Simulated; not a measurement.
# The cost of calculations on C7H6ClN

C7H6ClN (SMILES N=Cc1ccc(Cl)cc1) has 15 atoms, and is taken here as neutral and with spin multiplicity 3, which need not be its ground state. A run at the PBE0/def2-SVPD level (235 basis functions) needed 32 s, on 4 threads of an Arm Neoverse V2. Every run below took under a minute.

Neighbour distances include: C–Cl 1.73 Å, C–N 1.27 Å, C–C 1.39 to 1.48 Å, N–H 1.03 Å. Single point, computed with an electronic-structure code. Settings: def2-SVPD (235 functions); unrestricted. PBE0 took 32 s on 4 threads of an Arm Neoverse V2. Result: energy −784.27587 hartree.

Another geometry was used too. Neighbour distances include: C–Cl 1.73 Å, C–N 1.26 Å, C–C 1.38 to 1.47 Å, N–H 1.02 Å. Single point, computed with an electronic-structure code. Settings: def2-SVP (160 functions); unrestricted; no search from other starts. r²SCAN-D4 took 7.8 s on 4 threads of an Arm Neoverse V2. Result: energy −784.57070 hartree.

The PBE0/def2-SVPD run was launched with `dft run input.yaml --threads 4 --pin off --max-ram 7830MiB --events-out events.jsonl --progress --plain --runs-dir runs`.

Times are wall-clock times, each measured once on a host shared with other jobs, which makes it rough. The times of the program are those of a development build of December 2026. Unless noted, its times include a search for a lower state from other starts. Results belong to these settings; their convergence is not shown here.
